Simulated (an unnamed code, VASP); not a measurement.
# PtGe at 3 levels of theory: results, times and hardware

The system is a crystal of composition PtGe. A run at the HSE06 level (8 atoms, 4×6×4 k mesh) finished in 84 s in the unnamed code, on 8 threads of an Intel Xeon Platinum 8124M (Skylake/Cascade Lake).

Cell: 8 atoms, space group Pnma, edges of 5.741, 3.701 and 6.092 Å, angles of 90°, 16.18 Å³ per atom. Single points with forces and stress, computed with the unnamed code. Settings: no spin polarisation.

| Method | Basis | k mesh | Gap (eV) | Pressure (GPa) | Largest force (eV/Å) | Wall time | Hardware |
| --- | --- | --- | --- | --- | --- | --- | --- |
| PBEsol | PAW (an earlier set), 420 eV | 10×14×10 | none | 0.0 | 0.013 | 26 s | 4 threads, Intel Xeon Platinum 8488C (Sapphire Rapids) |
| r²SCAN | PAW (an earlier set), 500 eV | 6×10×6 | none | 2.1 | 0.124 | 16 s | 4 threads, Intel Xeon Platinum 8488C (Sapphire Rapids) |
| HSE06 | PAW (an earlier set), 420 eV | 4×6×4 | none | 0.6 | 0.088 | 84 s | 8 threads, Intel Xeon Platinum 8124M (Skylake/Cascade Lake) |

No ratio to PBEsol is drawn for r²SCAN or HSE06, since the runs differ in hardware or settings.

Starting cell: 8 atoms, space group Pnma, edges of 5.767, 3.712 and 6.136 Å, angles of 90°, 16.42 Å³ per atom. Relaxation of cell and atoms, computed with VASP 6.6.1. Settings: plane waves to 550 eV with PAW (Ge_d, Pt); a 6×8×6 k mesh; no spin polarisation; r²SCAN. Result: relaxed volume 16.45 Å³/atom, no gap.

The HSE06 run was launched with `dft run input.yaml --threads 8 --pin off --max-ram 22528MiB --backend cpu --events-out ev --progress --plain --runs-dir out`.

Times are wall-clock times, each measured once on a shared host, where other jobs can slow it. The unnamed code was a development build of December 2026, and later builds may differ in speed. The results hold for the settings shown, and need not be converged.
